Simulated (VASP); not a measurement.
# What PBE and HSE06 cost for PrAg

The system is a crystal of composition PrAg. A run at the HSE06 level (2 atoms, 3×3×3 k mesh) took 27 min in VASP, with 1 MPI rank on an AMD EPYC (Zen 5).

Cell: 2 atoms, space group Pm-3m, edges of 3.780 Å, angles of 90°, 27.01 Å³ per atom. Single points, computed with VASP 6.6.1. Settings: a 6×6×6 k mesh; no spin polarisation. Hardware for each run: 1 MPI rank on an AMD EPYC (Zen 5).
- PBE (plane waves to 600 eV with PAW (Ag, Pr); also fields on a grid): 33 s; no gap, pressure −2.7 GPa
- r²SCAN (plane waves to 800 eV with PAW (Ag, Pr)): 2.3 min; no gap, pressure −3.0 GPa

No cost ratio is given, since the runs differ in settings. The time of r²SCAN includes a first step with PBE, which took 41 s.

Another cell: 2 atoms, space group Pm-3m, edges of 3.704 Å, angles of 90°, 25.41 Å³ per atom. Single point with populations, run with VASP 6.6.1. Settings: plane waves to 520 eV with PAW (Ag, Pr); a 3×3×3 k mesh; spin-polarised. HSE06 took 27 min with 1 MPI rank on an AMD EPYC (Zen 5). Result: no gap, pressure 1.0 GPa, net moment 2.52 μB.

The time of HSE06 includes a first step with PBE, which took 26 s.

Each step of the HSE06 run was launched with `mpirun -np 1 vasp_std > vasp.out`.

Times are wall-clock times, each measured once on a shared host, where other jobs can slow it. The 3×3×3 mesh is coarse, and a denser one would cost more. Some runs may not have reached the lowest state. The results hold for the settings shown, and need not be converged.
